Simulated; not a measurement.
# Y31VN32 at 2 levels of theory: results, times and hardware

The system is a supercell of composition Y31VN32 with a charge of −1 per cell. A run at the r²SCAN level (64 atoms, 1×1×1 shifted k mesh) needed 25 s, on one NVIDIA GB200 GPU and 8 threads of an Arm Neoverse V2. Every run below took under a minute.

Cell: 64 atoms, edges of 9.713 Å, angles of 90°, 14.32 Å³ per atom. Single point with forces, populations and analysis of states, run with an electronic-structure code. Settings: plane waves to 500 eV with PAW; a 1×1×1 shifted k mesh; spin-polarised; symmetry off; total moment held. r²SCAN took 25 s on one NVIDIA GB200 GPU and 8 threads of an Arm Neoverse V2. Result: no gap, largest force 0.216 eV/Å, net moment 1.00 μB.

Starting cell: 64 atoms, edges of 9.713 Å, angles of 90°, 14.32 Å³ per atom. Its atoms' positions may differ from those above. Relaxation of the atoms, computed with an electronic-structure code. Further output: populations. Settings: plane waves to 420 eV with PAW; a 1×1×1 shifted k mesh; spin-polarised; symmetry off. PBEsol took 11 s on one NVIDIA GB300 GPU and 8 threads of an Arm Neoverse V2. Result: gap 0.47 eV, net moment 3.00 μB.

The r²SCAN run was launched with `dft run in.yaml --threads 8 --pin off --max-ram 118750MiB --runs-dir r --events-out ev --progress --plain --backend cuda --devices 0, --max-vram 170GiB`.

Each time is the wall time of a single run on a host shared with other jobs, which makes it rough. Other jobs may have used the GPU too. The times of the program are those of a development build of December 2026. With spin, its times can include a search for a lower state. Gaps lie between the cell's highest filled and lowest empty level on the k mesh. The 1×1×1 mesh is coarse, and a denser one would cost more. The results hold for the settings shown, and need not be converged.
